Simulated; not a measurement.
# How long does CCSDT(Q) take for SiHS?

SiHS has 3 atoms, and is taken here with a charge of +1 and with spin multiplicity 5, which need not be its ground state. A run at the CCSDT(Q)/cc-pVTZ level (82 basis functions) finished in 12 s, on one NVIDIA H100 GPU and 2 threads of an AMD EPYC 7R13 (Zen 3). Every run below took under a minute.

Neighbour distances: Si–S 2.17 Å, Si–H 1.50 Å. Single points, run with an electronic-structure code. Settings: unrestricted.

| Method | Basis | Energy (hartree) | Correlation energy (hartree) | Wall time | Hardware | Notes |
| --- | --- | --- | --- | --- | --- | --- |
| LDA | cc-pVTZ (82 functions) | −685.24780 | – | 2.2 s | 1 thread, AMD EPYC 7R13 (Zen 3) |  |
| PBE | cc-pVTZ (82 functions) | −687.48609 | – | 4.3 s | 1 thread, AMD EPYC 7R13 (Zen 3) |  |
| r²SCAN | cc-pVTZ (82 functions) | −687.75703 | – | 3.3 s | 1 thread, AMD EPYC 7R13 (Zen 3) |  |
| HF | cc-pVTZ (82 functions) | −686.66795 | – | 0.97 s | 1 thread, AMD EPYC 7R13 (Zen 3) |  |
| B3LYP | cc-pVTZ (82 functions) | −687.84115 | – | 2.0 s | 1 thread, AMD EPYC 7R13 (Zen 3) |  |
| PBE0 | cc-pVTZ (82 functions) | −687.54949 | – | 1.9 s | 1 thread, AMD EPYC 7R13 (Zen 3) |  |
| ωB97M-V | cc-pVTZ (82 functions) | −687.75746 | – | 6.5 s | 1 thread, AMD EPYC 7R13 (Zen 3) |  |
| B2PLYP | cc-pVTZ (82 functions) | −687.56115 | – | 2.6 s | 1 thread, AMD EPYC 7R13 (Zen 3) | 10 frozen orbitals |
| RPA@PBE | cc-pVTZ (82 functions) | −687.02683 | −0.38386 | 5.5 s | 1 thread, AMD EPYC 7R13 (Zen 3) | 10 frozen orbitals |
| CCSD(T) | cc-pVTZ (82 functions) | −686.89084 | −0.22287 | 6.0 s | 1 thread, AMD EPYC 7R13 (Zen 3) | 10 frozen orbitals |
| CCSD(T) | def2-QZVPP (170 functions) | −686.91600 | −0.23835 | 18 s | 4 threads, Arm Neoverse V2 | 10 frozen orbitals |
| CCSDT(Q) | cc-pVTZ (82 functions) | −686.89276 | −0.22478 | 12 s | 1 × NVIDIA H100 + 2 threads, AMD EPYC 7R13 (Zen 3) | 10 frozen orbitals |

No ratio to PBE/cc-pVTZ is drawn for the higher levels, because of different hardware or settings or searches for a lower state. CCSDT(Q)/cc-pVTZ lies 1.92 millihartree below CCSD(T)/cc-pVTZ. A busy host probably lengthened the run of CCSDT(Q)/cc-pVTZ.

The CCSDT(Q)/cc-pVTZ run was launched with `dft run in.yaml --threads 2 --pin off --events-out ev --progress --plain --max-ram 24576MiB --backend cuda --devices 0, --max-vram 18GiB`.

Times are wall-clock times, each measured once on a shared host, where other jobs can slow it. Other jobs may have used the GPU too. The program was a development build of December 2026, and later builds may differ in speed. Unless noted, its times include a search for a lower state from other starts. The results hold for the settings shown, and need not be converged.
